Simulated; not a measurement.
B3H4 at 2 levels of theory: results, times and hardware

B3H4 has 7 atoms, and is taken here with a charge of +1 and with spin multiplicity 1. A run at the r²SCAN-D4/def2-SVP level (62 basis functions) took 0.83 s, on 2 threads of an Arm Neoverse V1. Every run below took under ten seconds.

Neighbour distances: B–B 1.54 to 1.60 Å, B–H 1.15 to 1.31 Å. Single points, computed with an electronic-structure code. Each one ran with 2 threads of an Arm Neoverse V1.

Method     Basis                    Energy (hartree)  Wall time  Notes
r²SCAN-D4  def2-SVP (62 functions)  −76.40021         0.83 s     no search from other starts
HF         STO-3G (19 functions)    −75.00481         0.06 s

No cost ratio is given, since the runs differ in settings.

The r²SCAN-D4/def2-SVP run was launched with:
    dft run input.yaml --threads 2 --pin off --max-ram 4350MiB --events-out events.jsonl --progress --plain --runs-dir runs

Each time is the wall time of a single run on a host shared with other jobs, which makes it rough. The program was a development build of December 2026, and later builds may differ in speed. Unless noted, its times include a search for a lower state from other starts. Results belong to these settings; their convergence is not shown here.
